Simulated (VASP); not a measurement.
Co at 3 levels of theory: results, times and hardware

The system is a crystal of composition Co. A relaxation of cell and atoms at the r²SCAN level (2 atoms, 8×8×8 k mesh) needed 13 min in VASP, with 1 MPI rank on an Intel Xeon Platinum 8259CL (Cascade Lake).

Starting cell: 2 atoms, space group I4_1/amd, edges of 3.287 Å, angles of 97.4°, 97.4° and 137.8°, 11.13 Å³ per atom. Relaxations of cell and atoms, computed with VASP 6.6.1. Further output: populations. Settings: plane waves to 600 eV with PAW (Co); an 8×8×8 k mesh; spin-polarised.

Method  Relaxed volume (Å³/atom)  Gap (eV)  Net moment (μB)  Wall time  Hardware
PBE     12.03                     none      3.58             4.2 min    1 MPI rank, Intel Xeon 6975P-C (Granite Rapids)
PBEsol  11.47                     none      3.51             1.7 min    1 MPI rank, Intel Xeon 6975P-C (Granite Rapids)
r²SCAN  11.87                     none      3.94             13 min     1 MPI rank, Intel Xeon Platinum 8259CL (Cascade Lake)

No ratio to PBE is drawn for r²SCAN, since the runs differ in hardware and settings. The cell relaxes to 11.87 Å³ per atom with r²SCAN, against 12.03 with PBE. The time of r²SCAN includes a first step with PBE, which took 48 s.

Each step of the r²SCAN run was launched with:
    mpirun -np 1 vasp_std > vasp.out

Times are wall-clock times, each measured once on a shared host, where other jobs can slow it. Results belong to these settings; their convergence is not shown here.
